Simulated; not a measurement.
Timings for Ga2H3OF: MP2 and CCSD(T)

Ga2H3OF (SMILES [F][Ga]1[OH+][GaH2-]1) has 7 atoms, and is taken here as neutral and with spin multiplicity 1. A run at the CCSD(T)/def2-SVP level (107 basis functions) needed 6.6 s, on 2 threads of an Intel Xeon 6975P-C (Granite Rapids). Every run below took under ten seconds.

Neighbour distances include: Ga–Ga 2.52 Å, Ga–F 1.76 Å, Ga–O 1.95 to 2.05 Å, Ga–H 1.55 to 1.56 Å. Single points, computed with an electronic-structure code. Each one ran with 2 threads of an Intel Xeon 6975P-C (Granite Rapids).

Method   Basis                       Energy (hartree)  Correlation energy (hartree)  Wall time  Notes
MP2      def2-TZVPP (200 functions)  −4023.64667       −0.95141                      3.3 s      20 frozen orbitals
CCSD(T)  def2-SVP (107 functions)    −4022.79784       −0.82477                      6.6 s      20 frozen orbitals

No cost ratio is given, since the runs differ in settings.

The CCSD(T)/def2-SVP run was launched with:
    dft run input.yaml --threads 2 --pin off --max-ram 4350MiB --events-out events.jsonl --progress --plain --runs-dir runs

Times are wall-clock times, each measured once on a host shared with other jobs, which makes it rough. The program was a development build of December 2026, and later builds may differ in speed. Unless noted, its times include a search for a lower state from other starts. The results hold for the settings shown, and need not be converged.
